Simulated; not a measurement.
# What HF and r²SCAN cost for InAlBBrF

InAlBBrF has 5 atoms, and is taken here with a charge of +1 and with spin multiplicity 1. A run at the r²SCAN-D4/def2-SVP level (104 basis functions) took 2.7 s, on 2 threads of an Arm Neoverse V1. Every run below took under ten seconds.

Neighbour distances: In–Br 3.17 Å, B–Br 1.86 Å, Al–F 1.70 Å, Al–B 2.08 Å. Single points, run with an electronic-structure code. Each run used 2 threads of an Arm Neoverse V1.

| Method | Basis | Energy (hartree) | Wall time | Notes |
| --- | --- | --- | --- | --- |
| r²SCAN-D4 | def2-SVP (104 functions) | −3130.66356 | 2.7 s | no search from other starts; core potential |
| HF | STO-3G (64 functions) | −8588.73211 | 0.91 s |  |

No ratio is drawn from the two times, since the runs differ in settings.

The r²SCAN-D4/def2-SVP run was launched with `dft run input.yaml --threads 2 --pin off --max-ram 4350MiB --events-out events.jsonl --progress --plain --runs-dir runs`.

Times are wall-clock times, each measured once on a shared host, where other jobs can slow it. The times of the program are those of a development build of December 2026. Unless noted, its times include a search for a lower state from other starts. Results belong to these settings; their convergence is not shown here.
